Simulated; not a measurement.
# What PBE and PBE-QIDH cost for In3

In3 has 3 atoms, and is taken here with a charge of +1 and with spin multiplicity 1. A run at the PBE-QIDH/def2-TZVP level (150 basis functions) finished in 16 s, on 2 threads of an Intel Xeon Platinum 8259CL (Cascade Lake), building on an earlier run. Every run below took under a minute.

Neighbour distances: In–In 2.90 to 3.20 Å. Single points, run with an electronic-structure code. Settings: def2-TZVP (150 functions); no search from other starts; core potential; started from an earlier run. Each run used 2 threads of an Intel Xeon Platinum 8259CL (Cascade Lake).

| Method | Energy (hartree) | HOMO–LUMO gap (eV) | Wall time | Notes |
| --- | --- | --- | --- | --- |
| PBE-D4 | −570.23064 | – | 11 s |  |
| r²SCAN-D4 | −570.41205 | – | 39 s |  |
| CAM-B3LYP-D4 | −570.13156 | 2.77 | 12 s |  |
| HSE06-D4 | −570.20822 | 0.25 | 16 s |  |
| PBE0-D4 | −570.21043 | 0.96 | 13 s |  |
| PBE-QIDH | −569.57678 | – | 16 s | 12 frozen orbitals |

No ratio to PBE-D4 is drawn for the higher levels, because of a start from an earlier run.

The PBE-QIDH run was launched with `dft run in.yaml --threads 2 --pin off --events-out ev --progress --plain --max-ram 4352MiB`.

Each time is the wall time of a single run on a host shared with other jobs, which makes it rough. The times of the program are those of a development build of December 2026. Results belong to these settings; their convergence is not shown here.
